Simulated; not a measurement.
# The cost of calculations on C5H6BCl

C5H6BCl (SMILES CC1=C(Cl)BC=C1) has 13 atoms, and is taken here as neutral and with spin multiplicity 1. A run at the r²SCAN-D4/def2-SVP level (132 basis functions) finished in 1.9 s, on 2 threads of an Intel Xeon 6975P-C (Granite Rapids). Every run below took under ten seconds.

Neighbour distances include: C–Cl 1.73 Å, C–C 1.34 to 1.49 Å, B–C 1.57 Å, C–H 1.08 to 1.09 Å. Single points, computed with an electronic-structure code. Each one ran with 2 threads of an Intel Xeon 6975P-C (Granite Rapids).
- r²SCAN-D4 (def2-SVP, 132 functions; no search from other starts): 1.9 s; energy −678.66417 hartree, HOMO–LUMO gap 1.54 eV
- HF (STO-3G, 45 functions): 0.24 s; energy −669.41043 hartree

No ratio is drawn from the two times, since the runs differ in settings.

The r²SCAN-D4/def2-SVP run was launched with `dft run input.yaml --threads 2 --pin off --max-ram 5220MiB --events-out events.jsonl --progress --plain --runs-dir runs`.

Times are wall-clock times, each measured once on a host shared with other jobs, which makes it rough. The times of the program are those of a development build of December 2026. Unless noted, its times include a search for a lower state from other starts. Results belong to these settings; their convergence is not shown here.
